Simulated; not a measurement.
# CH3ClSi3 at 3 levels of theory: results, times and hardware

CH3ClSi3 has 8 atoms, and is taken here as neutral and with spin multiplicity 1. A run at the CCSD(T)/def2-SVP level (101 basis functions) took 5.1 s, on 2 threads of an Arm Neoverse V1. Every run below took under a minute.

Neighbour distances include: Si–Cl 2.07 Å, Si–Si 2.28 to 2.71 Å, Si–C 1.76 to 1.81 Å, Si–H 1.49 Å. Single points, computed with an electronic-structure code. Hardware for each run: 2 threads of an Arm Neoverse V1.

| Method | Basis | Energy (hartree) | Correlation energy (hartree) | HOMO–LUMO gap (eV) | Dipole (D) | Wall time | Notes |
| --- | --- | --- | --- | --- | --- | --- | --- |
| PBE0 | def2-TZVPD (239 functions) | −1368.06661 | – | 4.14 | 0.91 | 15 s | also forces |
| MP2 | def2-TZVPP (241 functions) | −1366.61728 | −0.68742 | – | – | 7.8 s | 21 frozen orbitals |
| CCSD(T) | def2-SVP (101 functions) | −1366.03344 | −0.61381 | – | – | 5.1 s | 21 frozen orbitals |

No ratio to PBE0/def2-TZVPD is drawn for MP2/def2-TZVPP or CCSD(T)/def2-SVP, since the runs differ in settings.

The CCSD(T)/def2-SVP run was launched with `dft run input.yaml --threads 2 --pin off --max-ram 4350MiB --events-out events.jsonl --progress --plain --runs-dir runs`.

Each time is the wall time of a single run on a host shared with other jobs, which makes it rough. The times of the program are those of a development build of December 2026. Unless noted, its times include a search for a lower state from other starts. The results hold for the settings shown, and need not be converged.
